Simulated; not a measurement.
NbB at 8 levels of theory: results, times and hardware

NbB has 2 atoms, and is taken here with a charge of +1 and with spin multiplicity 6, which need not be its ground state. A run at the RPA@PBE/def2-SVP level (45 basis functions) needed 9.5 s, on 1 thread of an AMD EPYC 7R13 (Zen 3). Every run below took under a minute.

Neighbour distances: Nb–B 1.98 Å. Single points, computed with an electronic-structure code. Settings: def2-SVP (45 functions); unrestricted; core potential. Each one ran with 1 thread of an AMD EPYC 7R13 (Zen 3).

Method   Energy (hartree)  Correlation energy (hartree)  Wall time  Notes
PBE      −81.26759         –                             6.0 s
r²SCAN   −81.30480         –                             8.0 s
HF       −80.62586         –                             1.5 s
B3LYP    −81.30604         –                             1.9 s
PBE0     −81.24624         –                             2.3 s
ωB97M-V  −81.18990         –                             13 s
B2PLYP   −81.08317         –                             4.2 s      5 frozen orbitals
RPA@PBE  −80.85057         −0.24297                      9.5 s      5 frozen orbitals

No ratio to PBE is drawn for the higher levels, because of searches for a lower state.

The RPA@PBE run was launched with:
    dft run in.yaml --threads 1 --pin off --events-out ev --progress --plain --max-ram 4096MiB --backend cpu

Times are wall-clock times, each measured once on a shared host, where other jobs can slow it. The program was a development build of December 2026, and later builds may differ in speed. Unless noted, its times include a search for a lower state from other starts. The results hold for the settings shown, and need not be converged.
